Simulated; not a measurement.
# What HF and r²SCAN cost for CH6AlFGe

CH6AlFGe has 10 atoms, and is taken here as neutral and with spin multiplicity 1. A run at the r²SCAN-D4/def2-SVP level (108 basis functions) took 1.8 s, on 2 threads of an Arm Neoverse V2. Every run below took under ten seconds.

Neighbour distances include: Al–Ge 2.73 Å, Ge–C 2.02 Å, Al–F 1.72 Å, Al–H 1.53 to 1.77 Å. Single points, run with an electronic-structure code. Hardware for each run: 2 threads of an Arm Neoverse V2.

| Method | Basis | Energy (hartree) | Wall time | Notes |
| --- | --- | --- | --- | --- |
| r²SCAN-D4 | def2-SVP (108 functions) | −2460.46529 | 1.8 s | no search from other starts |
| HF | STO-3G (43 functions) | −2429.65877 | 0.18 s |  |

No ratio is drawn from the two times, since the runs differ in settings.

The r²SCAN-D4/def2-SVP run was launched with `dft run input.yaml --threads 2 --pin off --max-ram 4350MiB --events-out events.jsonl --progress --plain --runs-dir runs`.

Each time is the wall time of a single run on a shared host, where other jobs can slow it. The program was a development build of December 2026, and later builds may differ in speed. Unless noted, its times include a search for a lower state from other starts. Results belong to these settings; their convergence is not shown here.
